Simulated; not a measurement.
Timings for GaSiH3OCl: HF and r²SCAN

GaSiH3OCl has 7 atoms, and is taken here with a charge of +1 and with spin multiplicity 1. A run at the r²SCAN-D4/def2-SVP level (97 basis functions) finished in 1.6 s, on 1 thread of an Intel Xeon 6975P-C (Granite Rapids). Every run below took under ten seconds.

Neighbour distances include: Ga–Cl 2.63 Å, Si–Cl 2.07 Å, Si–O 1.67 Å, Si–H 1.45 Å. Single points, computed with an electronic-structure code. Each run used 1 thread of an Intel Xeon 6975P-C (Granite Rapids).

Method     Basis                    Energy (hartree)  HOMO–LUMO gap (eV)  Wall time  Notes
r²SCAN-D4  def2-SVP (97 functions)  −2750.78684       5.48                1.6 s      no search from other starts
HF         STO-3G (44 functions)    −2716.53461       –                   1.4 s

No ratio is drawn from the two times, since the runs differ in settings.

The r²SCAN-D4/def2-SVP run was launched with:
    dft run input.yaml --threads 1 --pin off --max-ram 2610MiB --events-out events.jsonl --progress --plain --runs-dir runs

Each time is the wall time of a single run on a host shared with other jobs, which makes it rough. The program was a development build of December 2026, and later builds may differ in speed. Unless noted, its times include a search for a lower state from other starts. Results belong to these settings; their convergence is not shown here.
